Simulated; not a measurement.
# How long does HSE06 take for CdB15N15?

The system is a supercell of composition CdB15N15 with a charge of +1 per cell. A run at the HSE06 level (31 atoms, 1×1×1 shifted k mesh) finished in 46 s, on 8 threads of an Arm Neoverse V1, building on an earlier run.

Cell: 31 atoms, edges of 6.277 Å, angles of 109.5°, 6.14 Å³ per atom. Single points with forces, computed with an electronic-structure code. Settings: a 1×1×1 shifted k mesh; spin-polarised; total moment held. Each one ran with 8 threads of an Arm Neoverse V1.

| Method | Basis | Gap (eV) | Largest force (eV/Å) | Net moment (μB) | Wall time | Notes |
| --- | --- | --- | --- | --- | --- | --- |
| LDA | PAW (an earlier set), 420 eV | 0.03 | 0.192 | 1.00 | 2.8 s |  |
| PBE | PAW (an earlier set), 550 eV | 0.03 | 0.067 | 1.00 | 3.9 s |  |
| r²SCAN | PAW (an earlier set), 500 eV | 0.06 | 0.114 | 1.00 | 7.0 s |  |
| HSE06 | PAW (an earlier set), 420 eV | 0.79 | 0.779 | 1.00 | 46 s | started from an earlier run; also populations, field gradients and analysis of states |

No ratio to PBE is drawn for r²SCAN or HSE06, since the runs differ in settings. The gap is 0.76 eV wider with HSE06 than with LDA. At one k point in this cell, the results of HSE06 may be off.

The HSE06 run was launched with `dft run input.yaml --threads 8 --pin off --max-ram 19783MiB --backend cpu --events-out ev --progress --plain --runs-dir out`.

Each time is the wall time of a single run on a shared host, where other jobs can slow it. The times of the program are those of a development build of December 2026. With spin, its times can include a search for a lower state. Gaps lie between the cell's highest filled and lowest empty level on the k mesh. The 1×1×1 mesh is coarse, and a denser one would cost more. Results belong to these settings; their convergence is not shown here.
